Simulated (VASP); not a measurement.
# RbGaF4 at 2 levels of theory: results, times and hardware

The system is a crystal of composition RbGaF4. A run at the HSE06 level (6 atoms, 3×3×2 k mesh) took 19 min in VASP, with 1 MPI rank on an Intel Xeon Platinum 8375C (Ice Lake).

Cell: 6 atoms, space group P4/mmm, edges of 3.681, 3.681 and 6.344 Å, angles of 90°, 14.32 Å³ per atom. Single point with forces and stress, run with VASP 6.6.1. Settings: plane waves to 520 eV with PAW (F, Ga_d, Rb_sv); a 3×3×2 k mesh; no spin polarisation. HSE06 took 19 min with 1 MPI rank on an Intel Xeon Platinum 8375C (Ice Lake). Result: gap 8.88 eV, pressure 13.2 GPa, largest force 2.398 eV/Å.

The forces show that the atoms are well away from equilibrium. The time of HSE06 includes a first step with PBE, which took 17 s.

Another cell: 6 atoms, space group P4/mmm, edges of 3.721, 3.721 and 6.413 Å, angles of 90°, 14.80 Å³ per atom. Single point with forces, stress and fields on a grid, computed with VASP 6.6.1. Settings: plane waves to 660 eV with PAW (F, Ga_d, Rb_sv); a 7×7×4 k mesh; no spin polarisation. r²SCAN took 6.3 min with 1 MPI rank on an Intel Xeon Platinum 8375C (Ice Lake). Result: gap 7.17 eV, pressure 8.3 GPa, largest force 2.048 eV/Å.

The forces show that the atoms are well away from equilibrium. The time of r²SCAN includes a first step with PBE, which took 1.8 min.

Each step of the HSE06 run was launched with `mpirun -np 1 vasp_std > vasp.out`.

Each time is the wall time of a single run on a shared host, where other jobs can slow it. Gaps are read on the k mesh, which can miss the band edges. Results belong to these settings; their convergence is not shown here.
